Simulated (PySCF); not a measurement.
# The cost of calculations on PH3O

PH3O has 5 atoms, and is taken here with a charge of −1 and with spin multiplicity 2. A run at the CCSD(T)/ma-def2-TZVP level (94 basis functions) finished in 82 s in PySCF, on 1 thread of an Intel Xeon Platinum 8259CL (Cascade Lake). Every run below took under five minutes.

Neighbour distances: P–O 1.50 Å, P–H 1.42 Å. Single points, run with PySCF 2.14.0 (with in-house routines). Settings: ma-def2-TZVP (94 functions); unrestricted. Each run used 1 thread of an Intel Xeon Platinum 8259CL (Cascade Lake).
- HF (density fitting): 0.55 s; energy −417.35435 hartree
- M06-2X (density fitting): 7.5 s; energy −418.33552 hartree
- MP2 (6 frozen orbitals): 2.5 s; energy −417.75698 hartree, correlation energy −0.40268 hartree
- CCSD(T) (6 frozen orbitals): 82 s; energy −417.79376 hartree, correlation energy −0.43945 hartree

No ratio to HF is drawn for M06-2X, MP2 or CCSD(T), since the runs differ in settings. The highest filled level lies above zero in at least one run, where the extra charge is then held only by the finite basis. MP2 gives 92 % of the correlation energy of CCSD(T).

Times are wall-clock times, each measured once on a shared host, where other jobs can slow it. The results hold for the settings shown, and need not be converged.
